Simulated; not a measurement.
# The cost of calculations on C2H9NSSi

C2H9NSSi (SMILES CC(S)N[SiH3]) has 14 atoms, and is taken here as neutral and with spin multiplicity 1. A run at the CCSD(T)/def2-TZVPP level (303 basis functions) needed 9.0 min, on 4 threads of an AMD EPYC 7B13 (Zen 3). Every run below took under ten minutes.

Neighbour distances include: C–S 1.85 Å, Si–N 1.72 Å, C–N 1.43 Å, C–C 1.52 Å. Single points, computed with an electronic-structure code. Each one ran with 4 threads of an AMD EPYC 7B13 (Zen 3).

| Method | Basis | Energy (hartree) | Correlation energy (hartree) | HOMO–LUMO gap (eV) | Dipole (D) | Wall time | Notes |
| --- | --- | --- | --- | --- | --- | --- | --- |
| PBE-D4 | def2-TZVPP (303 functions) | −823.65520 | – | 4.62 | 1.21 | 3.0 s | also forces |
| r²SCAN-D4 | def2-TZVPP (303 functions) | −824.01913 | – | 5.23 | 1.26 | 5.5 s | also forces |
| PBE0-D4 | def2-TZVPP (303 functions) | −823.73669 | – | 6.76 | – | 3.8 s |  |
| ωB97M-V | def2-TZVPP (303 functions) | −824.03386 | – | 10.70 | 1.10 | 13 s | also forces |
| ωB97X-V | def2-TZVPP (303 functions) | −824.00984 | – | 11.14 | – | 8.5 s |  |
| B2PLYP | def2-TZVPP (303 functions) | −823.78133 | – | – | – | 7.0 s | 13 frozen orbitals |
| MP2 | def2-QZVPP (581 functions) | −822.94012 | −0.93379 | – | – | 30 s | 13 frozen orbitals |
| CCSD(T) | def2-TZVPP (303 functions) | −822.95150 | −0.97242 | – | – | 9.0 min | 13 frozen orbitals |

With matching settings and hardware, r²SCAN-D4/def2-TZVPP took about 1.9 times as long as PBE-D4/def2-TZVPP, and ωB97M-V/def2-TZVPP about 4.2 times. No ratio to PBE-D4/def2-TZVPP is drawn for the other higher levels, since the runs differ in settings.

The CCSD(T)/def2-TZVPP run was launched with `dft run in.yaml --threads 4 --pin off --events-out ev --progress --plain --max-ram 10444MiB`.

Times are wall-clock times, each measured once on a host shared with other jobs, which makes it rough. The program was a development build of December 2026, and later builds may differ in speed. Unless noted, its times include a search for a lower state from other starts. The results hold for the settings shown, and need not be converged.
